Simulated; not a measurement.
# WH3O4F: results and run times by method

WH3O4F has 9 atoms, and is taken here with a charge of +1 and with spin multiplicity 2. A run at the PBE0-DH/x2c-TZVPPall level (294 basis functions) took 2.0 min, on 4 threads of an Intel Xeon Platinum 8488C (Sapphire Rapids). Every run below took under five minutes.

Neighbour distances: W–F 1.92 Å, W–O 1.69 to 1.89 Å, O–H 0.96 Å. Single point, computed with an electronic-structure code. Settings: def2-SVPD (174 functions); unrestricted; core potential. PBE0 took 30 s on 2 threads of an Intel Xeon 6975P-C (Granite Rapids). Result: energy −468.72423 hartree.

Neighbour distances: W–F 1.92 Å, W–O 1.69 to 1.89 Å, O–H 0.96 Å. Single point, computed with an electronic-structure code. Settings: x2c-TZVPPall (294 functions); unrestricted. PBE0-DH (28 frozen orbitals) took 2.0 min on 4 threads of an Intel Xeon Platinum 8488C (Sapphire Rapids). Result: energy −16547.09752 hartree.

The PBE0-DH/x2c-TZVPPall run was launched with `dft run in.yaml --threads 4 --pin off --events-out ev --progress --plain --max-ram 11315MiB`.

Each time is the wall time of a single run on a host shared with other jobs, which makes it rough. The times of the program are those of a development build of December 2026. Unless noted, its times include a search for a lower state from other starts. Results belong to these settings; their convergence is not shown here.
